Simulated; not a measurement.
# HfH3O3I: results and run times by method

HfH3O3I has 8 atoms, and is taken here as neutral and with spin multiplicity 3, which need not be its ground state. A run at the CCSD(T)/def2-SVP level (115 basis functions) took 3.1 min, on 2 threads of an Arm Neoverse V2. Every run below took under five minutes.

Neighbour distances: Hf–I 3.87 Å, Hf–O 1.92 to 1.98 Å, O–H 0.96 Å. Single points, computed with an electronic-structure code. Settings: unrestricted; core potential. Each run used 2 threads of an Arm Neoverse V2.

| Method | Basis | Energy (hartree) | Correlation energy (hartree) | Wall time | Notes |
| --- | --- | --- | --- | --- | --- |
| MP2 | def2-TZVPP (241 functions) | −572.27092 | −1.51005 | 35 s | 7 frozen orbitals |
| CCSD(T) | def2-SVP (115 functions) | −571.37384 | −0.92311 | 3.1 min | 7 frozen orbitals |

No cost ratio is given, since the runs differ in settings.

The CCSD(T)/def2-SVP run was launched with `dft run input.yaml --threads 2 --pin off --max-ram 5220MiB --events-out events.jsonl --progress --plain --runs-dir runs`.

Times are wall-clock times, each measured once on a host shared with other jobs, which makes it rough. The times of the program are those of a development build of December 2026. Unless noted, its times include a search for a lower state from other starts. Results belong to these settings; their convergence is not shown here.
